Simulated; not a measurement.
HfH3SeO2F: results and run times by method

HfH3SeO2F has 8 atoms, and is taken here as neutral and with spin multiplicity 1. A run at the CCSD(T)/def2-SVP level (121 basis functions) took 92 s, on 2 threads of an AMD EPYC (Zen 3). Every run below took under five minutes.

Neighbour distances: Hf–Se 2.40 Å, Hf–F 1.94 Å, Hf–O 1.94 to 2.24 Å, O–H 0.96 to 0.98 Å. Single points, run with an electronic-structure code. Settings: core potential. Hardware for each run: 2 threads of an AMD EPYC (Zen 3).

Method   Basis                       Energy (hartree)  Correlation energy (hartree)  HOMO–LUMO gap (eV)  Dipole (D)  Wall time  Notes
PBE0     def2-TZVPD (247 functions)  −2701.46645       –                             4.30                7.32        47 s       also forces
MP2      def2-TZVPP (239 functions)  −2699.92852       −1.33860                      –                   –           25 s       12 frozen orbitals
CCSD(T)  def2-SVP (121 functions)    −2699.02338       −1.06714                      –                   –           92 s       12 frozen orbitals

No ratio to PBE0/def2-TZVPD is drawn for MP2/def2-TZVPP or CCSD(T)/def2-SVP, since the runs differ in settings.

The CCSD(T)/def2-SVP run was launched with:
    dft run input.yaml --threads 2 --pin off --max-ram 4350MiB --events-out events.jsonl --progress --plain --runs-dir runs

Each time is the wall time of a single run on a host shared with other jobs, which makes it rough. The times of the program are those of a development build of December 2026. Unless noted, its times include a search for a lower state from other starts. The results hold for the settings shown, and need not be converged.
